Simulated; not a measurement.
# C7H18AgPS: results and run times by method

C7H18AgPS has 28 atoms, and is taken here with a charge of +1 and with spin multiplicity 2. A run at the PBE0/ANO-RCC-VTZP level (598 basis functions) finished in 14 s, on one NVIDIA H100 GPU and 11 threads of an AMD EPYC 7R13 (Zen 3). Every run below took under a minute.

Neighbour distances include: Ag–S 2.32 Å, Ag–P 2.35 Å, C–S 1.82 Å, C–P 1.83 Å. Single point with forces, run with an electronic-structure code. Settings: ANO-RCC-VTZP (598 functions); unrestricted. PBE0 took 14 s on one NVIDIA H100 GPU and 11 threads of an AMD EPYC 7R13 (Zen 3). Result: energy −6333.54687 hartree.

Another geometry was used too. Neighbour distances include: Ag–S 2.49 Å, Ag–P 2.51 Å, C–S 1.58 Å, C–P 1.71 to 2.00 Å. No bond of normal length joins C7H15AgPS, H, H and H, which come within 1.36 Å. The geometry need not be a minimum. Single point with forces, computed with an electronic-structure code. Settings: def2-mTZVPP (310 functions); unrestricted; core potential. ωB97X took 7.0 s on one NVIDIA H100 GPU and 11 threads of an AMD EPYC 7R13 (Zen 3). Result: energy −1163.14033 hartree.

The PBE0/ANO-RCC-VTZP run was launched with `dft run in.yaml --threads 11 --pin off --events-out ev --progress --plain --max-ram 166912MiB --backend cuda --devices 0, --max-vram 75GiB`.

Each time is the wall time of a single run on a host shared with other jobs, which makes it rough. The program was a development build of December 2026, and later builds may differ in speed. Unless noted, its times include a search for a lower state from other starts. The results hold for the settings shown, and need not be converged.
